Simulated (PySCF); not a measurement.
# Timings for C6H7NOS: LDA, PBE0 and more

C6H7NOS (SMILES N#CC1=CS(=O)CCC1) has 16 atoms, and is taken here as neutral and with spin multiplicity 1. An NMR calculation at the PBE0/pcSseg-1 level (195 basis functions) finished in 47 s in PySCF, on 1 thread of an Intel Xeon Platinum 8488C (Sapphire Rapids). Every run below took under a minute.

Neighbour distances include: S–O 1.46 Å, C–S 1.81 to 1.86 Å, C–N 1.15 Å, C–C 1.33 to 1.53 Å. NMR calculations, run with PySCF 2.14.0 (with in-house routines). Settings: density fitting. Each one ran with 1 thread of an Intel Xeon Platinum 8488C (Sapphire Rapids).
- LDA (pcSseg-1, 195 functions; also field gradients and a triplet excitation): 38 s; mean C shielding 93.2 ppm, mean H shielding 28.07 ppm, HOMO–LUMO gap 2.78 eV
- OLYP (6-31G*, 144 functions): 36 s; mean C shielding 115.6 ppm, mean H shielding 29.44 ppm, HOMO–LUMO gap 2.99 eV
- PBE0 (pcSseg-1, 195 functions; also field gradients and fields on a grid): 47 s; mean C shielding 100.2 ppm, mean H shielding 28.59 ppm, HOMO–LUMO gap 5.09 eV

No ratio to LDA/pcSseg-1 is drawn for PBE0/pcSseg-1, since the runs differ in settings.

Each time is the wall time of a single run on a host shared with other jobs, which makes it rough. The results hold for the settings shown, and need not be converged.
